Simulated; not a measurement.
AuCu3Al12: results and run times by method

The system is a crystal of composition AuCu3Al12. A relaxation of cell and atoms at the r²SCAN level (16 atoms, 6×6×6 k mesh) needed 4.6 min, on 2 threads of an Arm Neoverse V1. Every run below took under five minutes.

Starting cell: 16 atoms, space group P4/mmm, edges of 5.602, 5.602 and 7.649 Å, angles of 90°, 15.00 Å³ per atom. Relaxation of cell and atoms, run with an electronic-structure code. Settings: plane waves to 500 eV with PAW; a 6×6×6 k mesh; no spin polarisation. r²SCAN took 4.6 min on 2 threads of an Arm Neoverse V1. Result: relaxed volume 15.04 Å³/atom, no gap.

Starting cell: 16 atoms, space group P4/mmm, edges of 5.615, 5.615 and 7.652 Å, angles of 90°, 15.08 Å³ per atom. Relaxation of cell and atoms, computed with an electronic-structure code. Settings: plane waves to 420 eV with PAW; a 6×6×6 k mesh; no spin polarisation. PBEsol took 2.4 min on 2 threads of an Intel Xeon Platinum 8488C (Sapphire Rapids). Result: relaxed volume 15.10 Å³/atom, no gap.

The r²SCAN run was launched with:
    dft run input.yaml --threads 2 --pin off --max-ram 5120MiB --backend cpu --events-out ev --progress --plain --runs-dir out

Times are wall-clock times, each measured once on a shared host, where other jobs can slow it. The program was a development build of December 2026, and later builds may differ in speed. Results belong to these settings; their convergence is not shown here.
